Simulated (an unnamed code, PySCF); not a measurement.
C2H11PSSi2 at 4 levels of theory: results, times and hardware

C2H11PSSi2 (SMILES C[SiH2][SiH](P)SC) has 17 atoms, and is taken here as neutral and with spin multiplicity 1. A run at the CCSD(T)/def2-SVP level (155 basis functions) finished in 23 s in the unnamed code, on 4 threads of an Arm Neoverse V1.

Neighbour distances include: Si–S 2.17 Å, Si–P 2.30 Å, Si–Si 2.36 Å, C–S 1.84 Å. Single points, run with the unnamed code. Each run used 4 threads of an Arm Neoverse V1.

Method   Basis                       Energy (hartree)  Correlation energy (hartree)  Wall time  Notes
MP2      def2-TZVPP (384 functions)  −1399.32972       −0.94029                      11 s       22 frozen orbitals
CCSD(T)  def2-SVP (155 functions)    −1398.70490       −0.86706                      23 s       22 frozen orbitals

No ratio is drawn from the two times, since the runs differ in settings.

Another geometry was used too. Neighbour distances include: Si–S 2.16 Å, Si–P 2.25 Å, Si–Si 2.34 Å, C–S 1.82 Å. NMR calculation with field gradients, run with PySCF 2.14.0 (with in-house routines). Settings: pcSseg-1 (185 functions); density fitting; PBE0. Result: mean C shielding 184.2 ppm, mean H shielding 29.65 ppm, HOMO–LUMO gap 6.06 eV.

Another geometry was used too. Neighbour distances include: Si–S 2.17 Å, Si–P 2.26 Å, Si–Si 2.34 Å, C–S 1.82 Å. Single point, computed with the unnamed code. Settings: def2-SVP (155 functions); no search from other starts. r²SCAN-D4 took 2.3 s on 4 threads of an Arm Neoverse V1. Result: energy −1400.76819 hartree.

The CCSD(T)/def2-SVP run was launched with:
    dft run input.yaml --threads 4 --pin off --max-ram 7830MiB --events-out events.jsonl --progress --plain --runs-dir runs

Times are wall-clock times, each measured once on a host shared with other jobs, which makes it rough. The unnamed code was a development build of December 2026, and later builds may differ in speed. Unless noted, its times include a search for a lower state from other starts. The results hold for the settings shown, and need not be converged.
